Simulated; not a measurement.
How long does B3LYP take for C2H5BN?

C2H5BN has 9 atoms, and is taken here with a charge of −1 and with spin multiplicity 1. A run at the B3LYP-D4/def2-TZVPPD level (233 basis functions) finished in 6.0 s, on 2 threads of an Arm Neoverse V1.

Neighbour distances include: C–N 1.47 to 1.50 Å, B–C 1.45 to 1.63 Å, N–H 1.02 Å, C–H 1.09 to 1.10 Å. Single points, computed with an electronic-structure code. Settings: def2-TZVPPD (233 functions). Each run used 2 threads of an Arm Neoverse V1.

Method     Energy (hartree)  HOMO–LUMO gap (eV)  Wall time
PBE-D4     −158.61925        –                   3.3 s
r²SCAN-D4  −158.72553        –                   7.0 s
B3LYP-D4   −158.84469        –                   6.0 s
PBE0-D4    −158.63238        3.10                6.0 s
ωB97M-V    −158.74990        –                   16 s

At the same numerical settings on the same kind of machine, r²SCAN-D4 took about 2.1 times as long as PBE-D4, and ωB97M-V about 4.7 times. The highest filled level lies above zero in at least one run, where the extra charge is then held only by the finite basis.

The B3LYP-D4 run was launched with:
    dft run in.yaml --threads 2 --pin off --events-out ev --progress --plain --max-ram 4352MiB

Times are wall-clock times, each measured once on a host shared with other jobs, which makes it rough. The times of the program are those of a development build of December 2026. Unless noted, its times include a search for a lower state from other starts. Results belong to these settings; their convergence is not shown here.
